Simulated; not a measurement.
# Al4N4 at 3 levels of theory: results, times and hardware

Al4N4 has 8 atoms, and is taken here as neutral and with spin multiplicity 1. A run at the PBE0-D4/def2-TZVP level (272 basis functions) finished in 4.8 s, on 4 threads of an Intel Xeon 6975P-C (Granite Rapids). Every run below took under ten seconds.

Neighbour distances: Al–N 1.95 to 2.39 Å, N–N 1.33 to 1.35 Å. Single points, computed with an electronic-structure code. Settings: def2-TZVP (272 functions); no search from other starts. Each run used 4 threads of an Intel Xeon 6975P-C (Granite Rapids).

| Method | Energy (hartree) | HOMO–LUMO gap (eV) | Wall time | Notes |
| --- | --- | --- | --- | --- |
| LDA | −1182.92250 | 0.43 | 1.6 s | started from an earlier run |
| PBE-D4 | −1188.05218 | 0.45 | 2.5 s | started from an earlier run |
| PBE0-D4 | −1188.10526 | 1.82 | 4.8 s |  |

No ratio to PBE-D4 is drawn for PBE0-D4, since the runs differ in settings.

The PBE0-D4 run was launched with `dft run in.yaml --threads 4 --pin off --events-out ev --progress --plain --max-ram 4787MiB`.

Each time is the wall time of a single run on a host shared with other jobs, which makes it rough. The times of the program are those of a development build of December 2026. The results hold for the settings shown, and need not be converged.
